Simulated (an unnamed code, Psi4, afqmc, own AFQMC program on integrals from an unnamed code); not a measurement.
# How long does CCSD(T) take for NH4?

NH4 has 5 atoms, and is taken here with a charge of +1 and with spin multiplicity 3, which need not be its ground state. A run at the CCSD(T)/def2-QZVPP level (177 basis functions) needed 2.1 min in the unnamed code, on 4 threads of an Intel Xeon Platinum 8488C (Sapphire Rapids).

Neighbour distances: N–H 1.02 Å. Single points, run with the unnamed code. Settings: unrestricted.

| Method | Basis | Energy (hartree) | Correlation energy (hartree) | Wall time | Hardware | Notes |
| --- | --- | --- | --- | --- | --- | --- |
| BLYP | cc-pVDZ (34 functions) | −56.34365 | – | 4.4 s | 1 thread, AMD EPYC 7R13 (Zen 3) |  |
| PBE | cc-pVDZ (34 functions) | −56.29543 | – | 4.1 s | 1 thread, AMD EPYC 7R13 (Zen 3) |  |
| r²SCAN | cc-pVDZ (34 functions) | −56.33216 | – | 11 s | 1 thread, AMD EPYC 7R13 (Zen 3) |  |
| HF | cc-pVDZ (34 functions) | −56.02699 | – | 0.33 s | 1 thread, AMD EPYC 7R13 (Zen 3) |  |
| B3LYP | cc-pVDZ (34 functions) | −56.36873 | – | 1.4 s | 1 thread, AMD EPYC 7R13 (Zen 3) |  |
| PBE0 | cc-pVDZ (34 functions) | −56.29932 | – | 1.3 s | 1 thread, AMD EPYC 7R13 (Zen 3) |  |
| ωB97M-V | cc-pVDZ (34 functions) | −56.32099 | – | 6.0 s | 1 thread, AMD EPYC 7R13 (Zen 3) |  |
| B2PLYP | cc-pVDZ (34 functions) | −56.30029 | – | 1.9 s | 1 thread, AMD EPYC 7R13 (Zen 3) | 1 frozen orbital |
| MP2 | def2-QZVPP (177 functions) | −56.26854 | −0.21041 | 17 s | 1 thread, Intel Xeon 6975P-C (Granite Rapids) | 1 frozen orbital |
| RPA@PBE | cc-pVDZ (34 functions) | −56.31887 | −0.30654 | 4.7 s | 1 thread, AMD EPYC 7R13 (Zen 3) | 1 frozen orbital |
| CCSD(T) | cc-pVDZ (34 functions) | −56.21120 | −0.18421 | 3.6 s | 1 thread, AMD EPYC 7R13 (Zen 3) | 1 frozen orbital |
| CCSD(T) | def2-QZVPP (177 functions) | −56.29452 | −0.23639 | 2.1 min | 4 threads, Intel Xeon Platinum 8488C (Sapphire Rapids) | 1 frozen orbital |
| CCSDT(Q) | cc-pVDZ (34 functions) | −56.21289 | −0.18590 | 16 s | 1 thread, AMD EPYC 7R13 (Zen 3) | 1 frozen orbital |
| CCSDTQ | cc-pVDZ (34 functions) | −56.21291 | −0.18592 | 14 s | 1 × NVIDIA H100 + 5 threads, AMD EPYC 7R13 (Zen 3) | 1 frozen orbital |

No ratio to PBE/cc-pVDZ is drawn for the higher levels, because of different hardware or settings or searches for a lower state. CCSDTQ/cc-pVDZ lies 1.71 millihartree below CCSD(T)/cc-pVDZ. The T1 diagnostic reaches 0.071, so coupled cluster is less dependable here than usual.

The geometry is the same as above. Single point, run with afqmc (an in-house AFQMC program). Settings: cc-pVDZ (34 functions); unrestricted; 8 correlated electrons; integrals made beforehand. AFQMC/CISD (phaseless, with the CISD trial state; statistical error 0.33 millihartree) result: energy −56.21158 hartree.

Neighbour distances: N–H 1.02 Å. Single points, run with Psi4 1.11. Settings: def2-TZVPP (87 functions); unrestricted.

| Method | Energy (hartree) | Correlation energy (hartree) | Notes |
| --- | --- | --- | --- |
| PBE | −56.32392 | – | also forces |
| r²SCAN | −56.35821 | – |  |
| HF | −56.04108 | – | also forces |
| PBE0 | −56.32407 | – |  |
| B2PLYP | −56.33864 | – | 1 frozen orbital; density fitting for correlation |
| MP2 | −56.24662 | −0.20554 | 1 frozen orbital |
| MP3 | −56.26458 | −0.22349 | 1 frozen orbital |

The geometry is the same as just above. Single points, run with the unnamed code. Settings: unrestricted. Each one ran with 1 thread of an Arm Neoverse V1.

| Method | Basis | Energy (hartree) | Wall time | Notes |
| --- | --- | --- | --- | --- |
| PBE | def2-TZVPP (87 functions) | −56.32641 | 26 s |  |
| full CI | 3-21G (17 functions) | −55.80772 | 70 s | 1 frozen orbital |

No cost ratio is given, since the runs differ in settings.

The CCSD(T)/def2-QZVPP run was launched with `dft run in.yaml --threads 4 --pin off --events-out ev --progress --plain --max-ram 9574MiB`.

Each time is the wall time of a single run on a host shared with other jobs, which makes it rough. The times of the unnamed code are those of a development build of December 2026. Unless noted, its times include a search for a lower state from other starts. The results hold for the settings shown, and need not be converged.
